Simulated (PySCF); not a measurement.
# Timings for AlH2Br: RPA@PBE and G₀W₀@PBE0

The system is AlH2Br in a periodic box. A run at the G₀W₀@PBE0 level (4 atoms, 1×1×1 k mesh) took 10 s in PySCF, on 2 threads of an Intel Xeon at 2.7 GHz, building on an earlier run. Every run below took under a minute.

Cell: 4 atoms, edges of 12.000, 12.000 and 11.000 Å, angles of 90°. Single points, computed with PySCF 2.14.0. Settings: Gaussian basis def2-svp (all-electron); a 1×1×1 k mesh; no spin polarisation; integrals read from an earlier run. Each one ran with 2 threads of an Intel Xeon at 2.7 GHz.
- RPA@PBE (14 frozen bands; time includes a second solve with a finite-size correction): 15 s; correlation energy −3.137 eV/atom
- G₀W₀@PBE0 (14 frozen bands): 10 s; gap 10.29 eV

No ratio is drawn from the two times, because of a start from an earlier run. The 10.29 eV of G₀W₀@PBE0 is a quasiparticle gap; its starting point has 6.58 eV.

The G₀W₀@PBE0 run was launched with `OMP_NUM_THREADS=2 python -u run.py > log`.

Each time is the wall time of a single run on a host shared with other jobs, which makes it rough. Gaps lie between the cell's highest filled and lowest empty level on the k mesh. Results belong to these settings; their convergence is not shown here.
